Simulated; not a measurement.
# The cost of calculations on Ca2O2

Ca2O2 has 4 atoms, and is taken here with a charge of −1 and with spin multiplicity 2. A run at the PBE0-D4/def2-TZVPD level (152 basis functions) took 1.9 s, on 4 threads of an Intel Xeon 6975P-C (Granite Rapids), building on an earlier run. Every run below took under ten seconds.

Neighbour distances: Ca–Ca 2.95 Å, Ca–O 2.03 Å. Single points, run with an electronic-structure code. Settings: def2-TZVPD (152 functions); unrestricted; no search from other starts; started from an earlier run. Hardware for each run: 4 threads of an Intel Xeon 6975P-C (Granite Rapids).

| Method | Energy (hartree) | Wall time |
| --- | --- | --- |
| PBE-D4 | −1505.24611 | 1.4 s |
| r²SCAN-D4 | −1505.68667 | 2.6 s |
| PBE0-D4 | −1505.30179 | 1.9 s |

No ratio to PBE-D4 is drawn for r²SCAN-D4 or PBE0-D4, because of a start from an earlier run. The highest filled level lies above zero in at least one run, where the extra charge is then held only by the finite basis.

The PBE0-D4 run was launched with `dft run in.yaml --threads 4 --pin off --events-out ev --progress --plain --max-ram 3916MiB`.

Each time is the wall time of a single run on a host shared with other jobs, which makes it rough. The times of the program are those of a development build of December 2026. The results hold for the settings shown, and need not be converged.
